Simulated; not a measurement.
# Timings for Ti7N7: LDA, r²SCAN and more

The system is a slab of composition Ti7N7. A relaxation of the atoms at the r²SCAN level (14 atoms, 14×14×1 k mesh) needed 1.8 min, on 4 threads of an Intel Xeon 6975P-C (Granite Rapids). Every run below took under five minutes.

Starting cell: 14 atoms, edges of 2.998, 2.998 and 26.720 Å, angles of 90°. Relaxations of the atoms, run with an electronic-structure code. Further output: fields on a grid. Settings: a 14×14×1 k mesh; no spin polarisation.
- LDA (plane waves to 420 eV with PAW): 61 s on 4 threads of an Arm Neoverse V2; no gap
- PBEsol (plane waves to 420 eV with PAW): 72 s on 4 threads of an Arm Neoverse V2; no gap
- r²SCAN (plane waves to 500 eV with PAW): 1.8 min on 4 threads of an Intel Xeon 6975P-C (Granite Rapids); no gap

No ratio to LDA is drawn for r²SCAN, since the runs differ in hardware and settings.

The r²SCAN run was launched with `dft run input.yaml --threads 4 --pin off --max-ram 14336MiB --backend cpu --events-out ev --progress --plain --runs-dir out`.

Times are wall-clock times, each measured once on a shared host, where other jobs can slow it. The times of the program are those of a development build of December 2026. The results hold for the settings shown, and need not be converged.
